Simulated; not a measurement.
# How long does CCSD(T) take for AlSiNH5F?

AlSiNH5F (SMILES F[SiH2][NH][AlH2]) has 9 atoms, and is taken here as neutral and with spin multiplicity 1. A run at the CCSD(T)/def2-TZVPP level (216 basis functions) finished in 66 s, on 2 threads of an Arm Neoverse V2. Every run below took under five minutes.

Neighbour distances include: Si–F 1.60 Å, Si–N 1.71 Å, Al–N 1.79 Å, Si–H 1.48 Å. Single points, run with an electronic-structure code. Each one ran with 2 threads of an Arm Neoverse V2.

| Method | Basis | Energy (hartree) | Correlation energy (hartree) | HOMO–LUMO gap (eV) | Dipole (D) | Wall time | Notes |
| --- | --- | --- | --- | --- | --- | --- | --- |
| LDA | def2-TZVPP (216 functions) | −686.39153 | – | 5.17 | – | 1.2 s |  |
| BLYP-D4 | def2-TZVPP (216 functions) | −689.71186 | – | 5.17 | – | 2.0 s |  |
| B97M-V | def2-TZVPP (216 functions) | −689.55768 | – | 5.70 | – | 9.5 s |  |
| r²SCAN-D4 | def2-TZVPP (216 functions) | −689.60342 | – | 5.86 | 1.70 | 5.5 s | also forces |
| HSE06-D4 | def2-TZVPP (216 functions) | −689.31023 | – | 6.55 | – | 3.4 s |  |
| PBE0-D4 | def2-TZVPP (216 functions) | −689.33053 | – | 7.32 | – | 2.9 s |  |
| ωB97X-V | def2-TZVPP (216 functions) | −689.59292 | – | 11.66 | – | 8.0 s |  |
| PBE-QIDH | def2-TZVPP (216 functions) | −689.13975 | – | – | – | 5.5 s | 12 frozen orbitals |
| MP2 | def2-QZVPP (404 functions) | −688.61556 | −0.72053 | – | – | 17 s | 12 frozen orbitals |
| RPA@PBE | def2-TZVPP (216 functions) | −688.92615 | −1.11125 | – | – | 4.9 s | 12 frozen orbitals |
| CCSD(T) | def2-TZVPP (216 functions) | −688.59258 | −0.72233 | – | – | 66 s | 12 frozen orbitals |

With matching settings and hardware, PBE-QIDH/def2-TZVPP took about 4.4 times as long as LDA/def2-TZVPP, RPA@PBE/def2-TZVPP about 3.9 times and CCSD(T)/def2-TZVPP about 53 times. No ratio to LDA/def2-TZVPP is drawn for r²SCAN-D4/def2-TZVPP or MP2/def2-QZVPP, since the runs differ in settings.

The CCSD(T)/def2-TZVPP run was launched with `dft run in.yaml --threads 2 --pin off --events-out ev --progress --plain --max-ram 4352MiB`.

Times are wall-clock times, each measured once on a shared host, where other jobs can slow it. The program was a development build of December 2026, and later builds may differ in speed. Unless noted, its times include a search for a lower state from other starts. Results belong to these settings; their convergence is not shown here.
